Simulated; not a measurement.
How long does CCSD(T) take for C2H6NOSb?

C2H6NOSb has 11 atoms, and is taken here as neutral and with spin multiplicity 1. A run at the CCSD(T)/def2-TZVPP level (258 basis functions) needed 4.4 min, on 4 threads of an Arm Neoverse V2. Every run below took under five minutes.

Neighbour distances include: Sb–O 1.99 Å, Sb–N 2.06 Å, C–Sb 2.14 to 2.52 Å, C–O 1.43 Å. Single points, run with an electronic-structure code. Settings: core potential. Each one ran with 4 threads of an Arm Neoverse V2.

Method     Basis                       Energy (hartree)  Correlation energy (hartree)  HOMO–LUMO gap (eV)  Dipole (D)  Wall time  Notes
PBE-D4     def2-TZVPP (258 functions)  −449.87773        –                             2.72                1.69        2.4 s      also forces
r²SCAN-D4  def2-TZVPP (258 functions)  −450.10367        –                             3.14                1.75        4.5 s      also forces
B3LYP-D4   def2-TZVPP (258 functions)  −450.22164        –                             4.34                1.87        4.1 s      also forces
PBE0-D4    def2-TZVPP (258 functions)  −449.89587        –                             4.78                –           2.6 s
ωB97X-V    def2-TZVPP (258 functions)  −450.03915        –                             9.03                –           7.5 s
B2PLYP     def2-TZVPP (258 functions)  −449.74857        –                             –                   –           5.5 s      8 frozen orbitals
MP2        def2-QZVPP (490 functions)  −449.31010        −1.43733                      –                   –           21 s       8 frozen orbitals
CCSD(T)    def2-TZVPP (258 functions)  −449.06009        −1.20075                      –                   –           4.4 min    8 frozen orbitals

At the same numerical settings on the same kind of machine, r²SCAN-D4/def2-TZVPP took about 1.9 times as long as PBE-D4/def2-TZVPP, and B3LYP-D4/def2-TZVPP about 1.7 times. No ratio to PBE-D4/def2-TZVPP is drawn for the other higher levels, since the runs differ in settings.

The CCSD(T)/def2-TZVPP run was launched with:
    dft run in.yaml --threads 4 --pin off --events-out ev --progress --plain --max-ram 10444MiB

Times are wall-clock times, each measured once on a shared host, where other jobs can slow it. The program was a development build of December 2026, and later builds may differ in speed. Unless noted, its times include a search for a lower state from other starts. Results belong to these settings; their convergence is not shown here.
